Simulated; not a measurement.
How long does RPA@PBE take for SnTe2?

SnTe2 has 3 atoms, and is taken here as neutral and with spin multiplicity 3, which need not be its ground state. A run at the RPA@PBE/def2-TZVP level (150 basis functions) took 6.0 s, on 4 threads of an Arm Neoverse V2, building on an earlier run. Every run below took under ten seconds.

Neighbour distances: Te–Te 2.69 Å, Sn–Te 2.97 Å. Single points, run with an electronic-structure code. Settings: unrestricted; no search from other starts. Each one ran with 4 threads of an Arm Neoverse V2.

Method      Basis                      Energy (hartree)  Correlation energy (hartree)  Wall time  Notes
PBE-D4      def2-TZVP (150 functions)  −750.41764        –                             2.5 s      core potential; started from an earlier run
revPBE-D4   def2-TZVP (150 functions)  −750.57124        –                             2.3 s      core potential; started from an earlier run
r²SCAN-D4   def2-TZVP (150 functions)  −750.71192        –                             5.5 s      core potential; started from an earlier run
HF          STO-3G (81 functions)      −19057.60911      –                             8.0 s
PBE0-D4     def2-TZVP (150 functions)  −750.45307        –                             3.6 s      core potential; started from an earlier run
r²SCAN0-D4  def2-TZVP (150 functions)  −750.62604        –                             7.0 s      core potential; started from an earlier run
PBE-QIDH    def2-TZVP (150 functions)  −749.91569        –                             6.5 s      12 frozen orbitals; core potential; started from an earlier run
MP2         def2-TZVP (150 functions)  −748.63093        −1.20063                      4.0 s      12 frozen orbitals; core potential; started from an earlier run
RPA@PBE     def2-TZVP (150 functions)  −748.91960        −1.53237                      6.0 s      12 frozen orbitals; core potential; started from an earlier run

No ratio to PBE-D4/def2-TZVP is drawn for the higher levels, because of a start from an earlier run.

The RPA@PBE/def2-TZVP run was launched with:
    dft run in.yaml --threads 4 --pin off --events-out ev --progress --plain --max-ram 3916MiB

Each time is the wall time of a single run on a shared host, where other jobs can slow it. The program was a development build of December 2026, and later builds may differ in speed. The results hold for the settings shown, and need not be converged.
